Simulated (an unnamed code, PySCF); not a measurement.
What BLYP and CCSD(T) cost for C4H8O

C4H8O (SMILES C=C(C)OC) has 13 atoms, and is taken here as neutral and with spin multiplicity 1. A run at the CCSD(T)/def2-TZVPP level (267 basis functions) needed 3.3 min in the unnamed code, on 4 threads of an Arm Neoverse V1.

Neighbour distances: C–O 1.35 to 1.41 Å, C–C 1.33 to 1.49 Å, C–H 1.08 to 1.10 Å. Single points, run with the unnamed code. Each one ran with 4 threads of an Arm Neoverse V1.

Method      Basis                       Energy (hartree)  Correlation energy (hartree)  HOMO–LUMO gap (eV)  Dipole (D)  Wall time  Notes
BLYP-D4     def2-TZVPP (267 functions)  −232.44879        –                             5.34                –           2.1 s
revPBE-D4   def2-TZVPP (267 functions)  −232.48319        –                             5.38                –           2.1 s
B97M-V      def2-TZVPP (267 functions)  −232.50908        –                             5.93                –           8.0 s
r²SCAN-D4   def2-TZVPP (267 functions)  −232.39273        –                             5.83                0.52        4.5 s      also forces
HSE06-D4    def2-TZVPP (267 functions)  −232.24386        –                             6.78                –           2.9 s
PBE0-D4     def2-TZVPP (267 functions)  −232.25754        –                             7.57                –           2.6 s
r²SCANh-D4  def2-TZVPP (267 functions)  −232.38179        –                             6.65                –           4.4 s
B2PLYP      def2-TZVPP (267 functions)  −232.32824        –                             –                   –           5.5 s      5 frozen orbitals
MP2         def2-QZVPP (525 functions)  −232.04075        −0.97496                      –                   –           29 s       5 frozen orbitals
RPA@PBE     def2-TZVPP (267 functions)  −232.49822        −1.49592                      –                   –           6.0 s      5 frozen orbitals
CCSD(T)     def2-TZVPP (267 functions)  −232.04871        −0.99380                      –                   –           3.3 min    5 frozen orbitals

At the same numerical settings on the same kind of machine, B2PLYP/def2-TZVPP took about 2.6 times as long as BLYP-D4/def2-TZVPP, RPA@PBE/def2-TZVPP about 2.8 times and CCSD(T)/def2-TZVPP about 94 times. No ratio to BLYP-D4/def2-TZVPP is drawn for r²SCAN-D4/def2-TZVPP or MP2/def2-QZVPP, since the runs differ in settings.

Another geometry was used too. Neighbour distances: C–O 1.37 to 1.40 Å, C–C 1.33 to 1.50 Å, C–H 1.07 to 1.09 Å. NMR calculations with field gradients, computed with PySCF 2.14.0 (with in-house routines). Settings: density fitting. Hardware for each run: 1 thread of an Arm Neoverse V1.

Method  Basis                     Mean C shielding (ppm)  Mean H shielding (ppm)  HOMO–LUMO gap (eV)
KT3     6-31G* (86 functions)     120.9                   29.66                   5.66
PBE0    pcSseg-1 (125 functions)  103.6                   28.66                   7.72

The CCSD(T)/def2-TZVPP run was launched with:
    dft run in.yaml --threads 4 --pin off --events-out ev --progress --plain --max-ram 10444MiB

Times are wall-clock times, each measured once on a host shared with other jobs, which makes it rough. The unnamed code was a development build of December 2026, and later builds may differ in speed. Unless noted, its times include a search for a lower state from other starts. Results belong to these settings; their convergence is not shown here.
